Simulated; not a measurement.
# AlNH3S2F: results and run times by method

AlNH3S2F has 8 atoms, and is taken here as neutral and with spin multiplicity 1. A run at the CCSD(T)/def2-TZVPP level (230 basis functions) needed 46 s, on 4 threads of an Intel Xeon at 2.8 GHz. Every run below took under a minute.

Neighbour distances include: S–S 2.10 Å, Al–S 2.21 to 2.47 Å, Al–F 1.65 Å, Al–N 1.76 Å. Single points, run with an electronic-structure code. Hardware for each run: 4 threads of an Intel Xeon at 2.8 GHz.

| Method | Basis | Energy (hartree) | Correlation energy (hartree) | HOMO–LUMO gap (eV) | Dipole (D) | Wall time | Notes |
| --- | --- | --- | --- | --- | --- | --- | --- |
| LDA | def2-TZVPP (230 functions) | −1190.61332 | – | 3.26 | – | 0.95 s |  |
| BLYP-D4 | def2-TZVPP (230 functions) | −1195.48032 | – | 3.28 | – | 1.4 s |  |
| B97M-V | def2-TZVPP (230 functions) | −1195.18231 | – | 3.89 | – | 6.0 s |  |
| r²SCAN-D4 | def2-TZVPP (230 functions) | −1195.34349 | – | 3.74 | 2.97 | 3.2 s | also forces |
| HSE06-D4 | def2-TZVPP (230 functions) | −1194.91811 | – | 4.83 | – | 2.5 s |  |
| PBE0-D4 | def2-TZVPP (230 functions) | −1194.94587 | – | 5.61 | – | 2.1 s |  |
| r²SCANh-D4 | def2-TZVPP (230 functions) | −1195.32891 | – | 4.61 | – | 3.5 s |  |
| PBE-QIDH | def2-TZVPP (230 functions) | −1194.66335 | – | – | – | 3.7 s | 17 frozen orbitals |
| MP2 | def2-QZVPP (414 functions) | −1193.89573 | −0.96985 | – | – | 12 s | 17 frozen orbitals |
| RPA@PBE | def2-TZVPP (230 functions) | −1194.25021 | −1.42558 | – | – | 3.4 s | 17 frozen orbitals |
| CCSD(T) | def2-TZVPP (230 functions) | −1193.85554 | −0.96735 | – | – | 46 s | 17 frozen orbitals |

With matching settings and hardware, PBE-QIDH/def2-TZVPP took about 2.6 times as long as BLYP-D4/def2-TZVPP, RPA@PBE/def2-TZVPP about 2.4 times and CCSD(T)/def2-TZVPP about 33 times. No ratio to BLYP-D4/def2-TZVPP is drawn for r²SCAN-D4/def2-TZVPP or MP2/def2-QZVPP, since the runs differ in settings.

The CCSD(T)/def2-TZVPP run was launched with `dft run in.yaml --threads 4 --pin off --events-out ev --progress --plain --max-ram 10444MiB`.

Times are wall-clock times, each measured once on a shared host, where other jobs can slow it. The times of the program are those of a development build of December 2026. Unless noted, its times include a search for a lower state from other starts. The results hold for the settings shown, and need not be converged.
